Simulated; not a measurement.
What r²SCAN and CCSD(T) cost for CH5ISn2

CH5ISn2 (SMILES [CH3][SnH2][Sn][I]) has 9 atoms, and is taken here as neutral and with spin multiplicity 1. A run at the CCSD(T)/def2-SVP level (117 basis functions) needed 45 s, on 2 threads of an Arm Neoverse V1. Every run below took under a minute.

Neighbour distances include: Sn–I 2.78 Å, Sn–Sn 2.92 Å, Sn–C 2.18 Å, Sn–H 1.75 Å. Single points, computed with an electronic-structure code. Settings: core potential. Each run used 2 threads of an Arm Neoverse V1.

Method   Basis                       Energy (hartree)  Correlation energy (hartree)  Wall time  Notes
MP2      def2-TZVPP (251 functions)  −765.52226        −1.31286                      15 s       13 frozen orbitals
CCSD(T)  def2-SVP (117 functions)    −764.67693        −0.53678                      45 s       13 frozen orbitals

No ratio is drawn from the two times, since the runs differ in settings.

Another geometry was used too. Neighbour distances include: Sn–I 2.68 Å, Sn–Sn 2.88 Å, Sn–C 2.20 Å, Sn–H 1.70 Å. Single point, computed with an electronic-structure code. Settings: def2-SVP (117 functions); no search from other starts; core potential. r²SCAN-D4 took 3.3 s on 2 threads of an Arm Neoverse V1. Result: energy −767.66550 hartree.

The CCSD(T)/def2-SVP run was launched with:
    dft run input.yaml --threads 2 --pin off --max-ram 4350MiB --events-out events.jsonl --progress --plain --runs-dir runs

Times are wall-clock times, each measured once on a shared host, where other jobs can slow it. The times of the program are those of a development build of December 2026. Unless noted, its times include a search for a lower state from other starts. The results hold for the settings shown, and need not be converged.
